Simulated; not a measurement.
# C9H24OSiSn: results and run times by method

C9H24OSiSn has 36 atoms, and is taken here as neutral and with spin multiplicity 1. A run at the MP2/def2-SVP level (304 basis functions) finished in 21 s, on 4 threads of an Arm Neoverse V1, building on an earlier run.

Neighbour distances include: Sn–O 2.03 Å, Sn–C 2.18 to 2.19 Å, Si–O 1.67 Å, Si–C 1.89 to 1.90 Å. Single points, run with an electronic-structure code. Settings: no search from other starts. Hardware for each run: 4 threads of an Arm Neoverse V1.

| Method | Basis | Energy (hartree) | Correlation energy (hartree) | HOMO–LUMO gap (eV) | Wall time | Notes |
| --- | --- | --- | --- | --- | --- | --- |
| PBE-D4 | def2-SVP (304 functions) | −935.37652 | – | 5.25 | 9.0 s | core potential; started from an earlier run |
| r²SCAN-D4 | def2-TZVP (541 functions) | −936.50400 | – | 5.68 | 36 s | core potential; started from an earlier run |
| HF | STO-3G (110 functions) | −6673.53835 | – | 17.08 | 2.1 s |  |
| PBE0-D4 | def2-SVP (304 functions) | −935.49630 | – | 7.52 | 20 s | core potential; started from an earlier run |
| MP2 | def2-SVP (304 functions) | −933.31926 | −1.71411 | – | 21 s | 19 frozen orbitals; core potential; started from an earlier run |

No ratio to PBE-D4/def2-SVP is drawn for r²SCAN-D4/def2-TZVP, PBE0-D4/def2-SVP or MP2/def2-SVP, because of different settings or a start from an earlier run.

The MP2/def2-SVP run was launched with `dft run in.yaml --threads 4 --pin off --events-out ev --progress --plain --max-ram 6963MiB`.

Each time is the wall time of a single run on a host shared with other jobs, which makes it rough. The times of the program are those of a development build of December 2026. Results belong to these settings; their convergence is not shown here.
